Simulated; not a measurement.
# How long does r²SCAN take for C2H4AlP?

C2H4AlP (SMILES C1=[P+]2[AlH2-][CH]12) has 8 atoms, and is taken here as neutral and with spin multiplicity 1. A run at the r²SCAN-D4/def2-SVP level (84 basis functions) took 2.2 s, on 2 threads of an Intel Xeon at 2.5 GHz (Skylake/Cascade Lake). Every run below took under ten seconds.

Neighbour distances include: Al–P 2.50 Å, C–P 1.68 to 2.16 Å, Al–C 2.00 Å, C–C 1.42 Å. Single points, computed with an electronic-structure code. Each one ran with 2 threads of an Intel Xeon at 2.5 GHz (Skylake/Cascade Lake).
- r²SCAN-D4 (def2-SVP, 84 functions; no search from other starts): 2.2 s; energy −661.97048 hartree, HOMO–LUMO gap 2.83 eV
- HF (STO-3G, 32 functions): 0.37 s; energy −652.93988 hartree

No cost ratio is given, since the runs differ in settings.

The r²SCAN-D4/def2-SVP run was launched with `dft run input.yaml --threads 2 --pin off --max-ram 4350MiB --events-out events.jsonl --progress --plain --runs-dir runs`.

Each time is the wall time of a single run on a host shared with other jobs, which makes it rough. The times of the program are those of a development build of December 2026. Unless noted, its times include a search for a lower state from other starts. The results hold for the settings shown, and need not be converged.
